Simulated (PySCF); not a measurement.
# Timings for C4H7NSi: PBE, B3LYP and more

C4H7NSi (SMILES C[SiH]1CC1C#N) has 13 atoms, and is taken here as neutral and with spin multiplicity 1. An NMR calculation at the B3LYP/pcSseg-1 level (144 basis functions) needed 13 s in PySCF, on 1 thread of an Arm Neoverse V1. Every run below took under a minute.

Neighbour distances include: Si–C 1.85 to 1.89 Å, C–N 1.16 Å, C–C 1.43 to 1.55 Å, Si–H 1.48 Å. NMR calculations, computed with PySCF 2.14.0 (with in-house routines). Settings: pcSseg-1 (144 functions); density fitting.

| Method | Mean C shielding (ppm) | Mean H shielding (ppm) | HOMO–LUMO gap (eV) | Wall time | Hardware |
| --- | --- | --- | --- | --- | --- |
| BP86 | 151.3 | 30.23 | 5.41 | 20 s | 1 thread, Arm Neoverse V1 |
| PBE | 151.6 | 30.16 | 5.38 | 20 s | 1 thread, Arm Neoverse V1 |
| B3LYP | 151.0 | 30.40 | 6.98 | 13 s | 1 thread, Arm Neoverse V1 |
| PBE0 | 155.9 | 30.25 | 7.40 | 9.1 s | 1 thread, Arm Neoverse V2 |

On like hardware and at like settings, B3LYP took about 0.64 times as long as PBE. A ratio under one can come from fewer iterations or a quieter host. No ratio to PBE is drawn for PBE0, since the runs differ in hardware.

Times are wall-clock times, each measured once on a shared host, where other jobs can slow it. The results hold for the settings shown, and need not be converged.
